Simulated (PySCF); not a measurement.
# How long does PBE0 take for C3H5LiNO?

C3H5LiNO has 11 atoms, and is taken here with a charge of +1 and with spin multiplicity 1. An NMR calculation at the PBE0/pcSseg-1 level (122 basis functions) took 6.5 s in PySCF, on 1 thread of an Arm Neoverse V2. Every run below took under ten seconds.

Neighbour distances include: C–O 1.24 Å, C–N 1.33 to 1.40 Å, C–C 1.33 Å, Li–O 1.72 Å. NMR calculation, computed with PySCF 2.14.0 (with in-house routines). Settings: pcSseg-1 (122 functions); density fitting. PBE0 took 6.5 s on 1 thread of an Arm Neoverse V2. Result: mean C shielding 47.5 ppm, mean H shielding 24.55 ppm, HOMO–LUMO gap 6.00 eV.

The geometry is the same as above. Single point, run with PySCF 2.14.0 (with in-house routines). Settings: def2-TZVP (199 functions); density fitting. ωB97X-D3(BJ) took 8.1 s on 1 thread of an Arm Neoverse V2. Result: energy −254.84075 hartree, HOMO–LUMO gap 9.73 eV.

Times are wall-clock times, each measured once on a host shared with other jobs, which makes it rough. The results hold for the settings shown, and need not be converged.
